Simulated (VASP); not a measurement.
The cost of calculations on Sr2Mg2

The system is a slab of composition Sr2Mg2. A run at the r²SCAN level (4 atoms, 3×4×1 k mesh) finished in 4.4 min in VASP, with 1 MPI rank on an Intel Xeon 6975P-C (Granite Rapids).

Starting cell: 4 atoms, edges of 4.190, 4.190 and 20.285 Å, angles of 90°. Relaxation of the atoms, computed with VASP 6.6.1. Settings: plane waves to 520 eV with PAW (Mg, Sr_sv); a 4×4×1 k mesh; no spin polarisation. LDA took 4.9 min with 1 MPI rank on an Intel Xeon Platinum 8175M (Skylake). Result: no gap.

Another structure of this composition: 4 atoms, edges of 5.589, 4.052 and 18.678 Å, angles of 90°. Single point with forces and stress, computed with VASP 6.6.1. Settings: plane waves to 520 eV with PAW (Mg, Sr_sv); a 3×4×1 k mesh; no spin polarisation. r²SCAN took 4.4 min with 1 MPI rank on an Intel Xeon 6975P-C (Granite Rapids). Result: no gap, largest force 0.386 eV/Å.

The time of r²SCAN includes a first step with PBE, which took 39 s.

Each step of the r²SCAN run was launched with:
    mpirun -np 1 vasp_std > vasp.out

Times are wall-clock times, each measured once on a host shared with other jobs, which makes it rough. The results hold for the settings shown, and need not be converged.
